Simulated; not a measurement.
# CH3OSi2 at 6 levels of theory: results, times and hardware

CH3OSi2 has 7 atoms, and is taken here with a charge of −1 and with spin multiplicity 1. A run at the CCSD(T)/def2-TZVPPD level (224 basis functions) took 89 s, on 2 threads of an Arm Neoverse V2.

Neighbour distances: Si–O 1.90 to 1.92 Å, Si–C 1.95 Å, C–O 1.30 Å, Si–H 1.53 to 1.54 Å. Single points, computed with an electronic-structure code. Settings: def2-TZVPPD (224 functions). Hardware for each run: 2 threads of an Arm Neoverse V2.

| Method | Energy (hartree) | Correlation energy (hartree) | HOMO–LUMO gap (eV) | Wall time | Notes |
| --- | --- | --- | --- | --- | --- |
| PBE-D4 | −693.65536 | – | – | 2.8 s |  |
| r²SCAN-D4 | −693.95318 | – | – | 6.0 s |  |
| B3LYP-D4 | −694.12967 | – | – | 3.8 s |  |
| PBE0-D4 | −693.69819 | – | 3.94 | 3.6 s |  |
| ωB97M-V | −693.99712 | – | – | 14 s |  |
| CCSD(T) | −692.96445 | −0.69609 | – | 89 s | 12 frozen orbitals |

With matching settings and hardware, r²SCAN-D4 took about 2.1 times as long as PBE-D4, ωB97M-V about 4.8 times and CCSD(T) about 32 times.

The CCSD(T) run was launched with `dft run in.yaml --threads 2 --pin off --events-out ev --progress --plain --max-ram 4352MiB`.

Each time is the wall time of a single run on a shared host, where other jobs can slow it. The times of the program are those of a development build of December 2026. Unless noted, its times include a search for a lower state from other starts. Results belong to these settings; their convergence is not shown here.
